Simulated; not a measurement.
# What r²SCAN and CCSD(T) cost for C5H5FS

C5H5FS (SMILES Cc1cc(F)cs1) has 12 atoms, and is taken here as neutral and with spin multiplicity 1. A run at the CCSD(T)/def2-SVP level (127 basis functions) took 19 s, on 2 threads of an Intel Xeon Platinum 8488C (Sapphire Rapids).

Neighbour distances: C–S 1.73 to 1.74 Å, C–F 1.33 Å, C–C 1.37 to 1.49 Å, C–H 1.09 to 1.10 Å. Single points, computed with an electronic-structure code. Hardware for each run: 2 threads of an Intel Xeon Platinum 8488C (Sapphire Rapids).
- MP2 (def2-TZVPP, 298 functions; 11 frozen orbitals): 9.9 s; energy −690.54594 hartree, correlation energy −1.22515 hartree
- CCSD(T) (def2-SVP, 127 functions; 11 frozen orbitals): 19 s; energy −689.90257 hartree, correlation energy −1.05998 hartree

No cost ratio is given, since the runs differ in settings.

Another geometry was used too. Neighbour distances: C–S 1.72 to 1.74 Å, C–F 1.34 Å, C–C 1.36 to 1.49 Å, C–H 1.07 to 1.09 Å. Single point, computed with an electronic-structure code. Settings: def2-SVP (127 functions); no search from other starts. r²SCAN-D4 took 1.8 s on 2 threads of an Intel Xeon Platinum 8488C (Sapphire Rapids). Result: energy −691.03471 hartree, HOMO–LUMO gap 4.64 eV.

The CCSD(T)/def2-SVP run was launched with `dft run input.yaml --threads 2 --pin off --max-ram 5220MiB --events-out events.jsonl --progress --plain --runs-dir runs`.

Each time is the wall time of a single run on a host shared with other jobs, which makes it rough. The times of the program are those of a development build of December 2026. Unless noted, its times include a search for a lower state from other starts. The results hold for the settings shown, and need not be converged.
